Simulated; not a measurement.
# How long does r²SCAN take for C2HGaO?

C2HGaO has 5 atoms, and is taken here as neutral and with spin multiplicity 1. A run at the r²SCAN-D4/def2-SVP level (79 basis functions) took 4.8 s, on 1 thread of an AMD EPYC (Zen 3). Every run below took under ten seconds.

Neighbour distances include: Ga–O 2.02 Å, Ga–C 2.22 Å, C–O 1.39 to 1.77 Å, C–C 1.29 Å. Single points, run with an electronic-structure code. Hardware for each run: 1 thread of an AMD EPYC (Zen 3).

| Method | Basis | Energy (hartree) | Wall time | Notes |
| --- | --- | --- | --- | --- |
| r²SCAN-D4 | def2-SVP (79 functions) | −2076.29547 | 4.8 s | no search from other starts |
| HF | STO-3G (34 functions) | −2049.89032 | 5.7 s |  |

No cost ratio is given, since the runs differ in settings. A busy host probably lengthened the run of HF/STO-3G.

The r²SCAN-D4/def2-SVP run was launched with `dft run input.yaml --threads 1 --pin off --max-ram 2610MiB --events-out events.jsonl --progress --plain --runs-dir runs`.

Times are wall-clock times, each measured once on a host shared with other jobs, which makes it rough. The times of the program are those of a development build of December 2026. Unless noted, its times include a search for a lower state from other starts. Results belong to these settings; their convergence is not shown here.
